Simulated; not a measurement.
Timings for Mg2Br2: PBE, CCSD(T) and more

Mg2Br2 has 4 atoms, and is taken here with a charge of +1 and with spin multiplicity 2. A run at the CCSD(T)/def2-SVP level (100 basis functions) needed 14 s, on 4 threads of an Intel Xeon 6975P-C (Granite Rapids), building on an earlier run. Every run below took under a minute.

Neighbour distances: Mg–Br 2.54 Å, Mg–Mg 3.43 Å. Single points, computed with an electronic-structure code. Settings: unrestricted; no search from other starts. Each one ran with 4 threads of an Intel Xeon 6975P-C (Granite Rapids).

Method        Basis                      Energy (hartree)  Correlation energy (hartree)  Wall time  Notes
LDA           def2-TZVP (160 functions)  −5539.37254       –                             0.80 s     started from an earlier run
PBE-D4        def2-TZVP (160 functions)  −5547.36149       –                             1.4 s      started from an earlier run
r²SCAN-D4     def2-TZVP (160 functions)  −5548.30278       –                             3.7 s      started from an earlier run; also forces
HF            STO-3G (54 functions)      −5483.61671       –                             0.30 s
CAM-B3LYP-D4  def2-TZVP (160 functions)  −5548.62043       –                             2.9 s      started from an earlier run
PBE0-D4       def2-TZVP (160 functions)  −5547.57541       –                             2.5 s      started from an earlier run
ωB97X-V       def2-TZVP (160 functions)  −5547.81933       –                             10 s       started from an earlier run
MP2           def2-TZVP (160 functions)  −5544.90091       −0.91022                      2.3 s      20 frozen orbitals; started from an earlier run
RPA@PBE       def2-TZVP (160 functions)  −5545.32407       −1.37873                      2.5 s      20 frozen orbitals; started from an earlier run
CCSD(T)       def2-SVP (100 functions)   −5543.74765       −0.53204                      14 s       20 frozen orbitals; started from an earlier run

No ratio to PBE-D4/def2-TZVP is drawn for the higher levels, because of different settings or a start from an earlier run.

The CCSD(T)/def2-SVP run was launched with:
    dft run in.yaml --threads 4 --pin off --events-out ev --progress --plain --max-ram 3916MiB

Each time is the wall time of a single run on a shared host, where other jobs can slow it. The program was a development build of December 2026, and later builds may differ in speed. The results hold for the settings shown, and need not be converged.
